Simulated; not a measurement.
# The cost of calculations on C4H6BN

C4H6BN has 12 atoms, and is taken here with a charge of +1 and with spin multiplicity 2. A run at the CAM-B3LYP-D3(BJ)-ATM/x2c-TZVPPall level (270 basis functions) took 23 s, on 4 threads of an Arm Neoverse V1. Every run below took under a minute.

Neighbour distances include: C–N 1.27 Å, C–C 1.37 to 1.49 Å, B–C 1.53 to 1.60 Å, N–H 1.02 Å. Single points, computed with an electronic-structure code. Settings: unrestricted. Hardware for each run: 4 threads of an Arm Neoverse V1.
- LDA (def2-mTZVP, 132 functions; scalar-relativistic; also forces): 2.1 s; energy −233.20964 hartree
- CAM-B3LYP-D3(BJ)-ATM (x2c-TZVPPall, 270 functions): 23 s; energy −235.28974 hartree

No ratio is drawn from the two times, since the runs differ in settings.

The CAM-B3LYP-D3(BJ)-ATM/x2c-TZVPPall run was launched with `dft run in.yaml --threads 4 --pin off --events-out ev --progress --plain --max-ram 10444MiB`.

Each time is the wall time of a single run on a shared host, where other jobs can slow it. The times of the program are those of a development build of December 2026. Unless noted, its times include a search for a lower state from other starts. Results belong to these settings; their convergence is not shown here.
